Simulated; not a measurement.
# Timings for CH10AlNSi2: PBE, CCSD(T) and more

CH10AlNSi2 (SMILES C[SiH]([SiH3])[NH][AlH2]) has 15 atoms, and is taken here as neutral and with spin multiplicity 1. A run at the CCSD(T)/def2-TZVPP level (328 basis functions) finished in 3.9 s, on one NVIDIA H100 GPU and 2 threads of an AMD EPYC 7R13 (Zen 3). Every run below took under ten seconds.

Neighbour distances include: Si–Si 2.35 Å, Si–N 1.73 Å, Si–C 1.87 Å, Al–N 1.78 Å. Single points, computed with an electronic-structure code. Hardware for each run: one NVIDIA H100 GPU and 2 threads of an AMD EPYC 7R13 (Zen 3).

| Method | Basis | Energy (hartree) | Correlation energy (hartree) | HOMO–LUMO gap (eV) | Dipole (D) | Wall time | Notes |
| --- | --- | --- | --- | --- | --- | --- | --- |
| PBE-D4 | def2-TZVPP (328 functions) | −919.84094 | – | 4.37 | 1.30 | 2.2 s | also forces |
| r²SCAN-D4 | def2-TZVPP (328 functions) | −920.27312 | – | 4.95 | 1.30 | 2.4 s | also forces |
| B3LYP-D4 | def2-TZVPP (328 functions) | −920.50803 | – | 5.86 | 1.23 | 2.0 s | also forces |
| PBE0-D4 | def2-TZVPP (328 functions) | −919.93968 | – | 6.26 | – | 1.9 s |  |
| ωB97X-V | def2-TZVPP (328 functions) | −920.25231 | – | 10.39 | – | 3.3 s |  |
| B2PLYP | def2-TZVPP (328 functions) | −919.96211 | – | – | – | 2.5 s | 17 frozen orbitals |
| MP2 | def2-QZVPP (624 functions) | −918.86031 | −0.77623 | – | – | 3.6 s | 17 frozen orbitals |
| CCSD(T) | def2-TZVPP (328 functions) | −918.88025 | −0.82643 | – | – | 3.9 s | 17 frozen orbitals |

No ratio to PBE-D4/def2-TZVPP is drawn for the higher levels, because of different settings or a GPU on a shared host.

The CCSD(T)/def2-TZVPP run was launched with `dft run in.yaml --threads 2 --pin off --events-out ev --progress --plain --max-ram 22528MiB --backend cuda --devices 0, --max-vram 18GiB`.

Times are wall-clock times, each measured once on a shared host, where other jobs can slow it. Other jobs may have used the GPU too. The times of the program are those of a development build of December 2026. Unless noted, its times include a search for a lower state from other starts. Results belong to these settings; their convergence is not shown here.
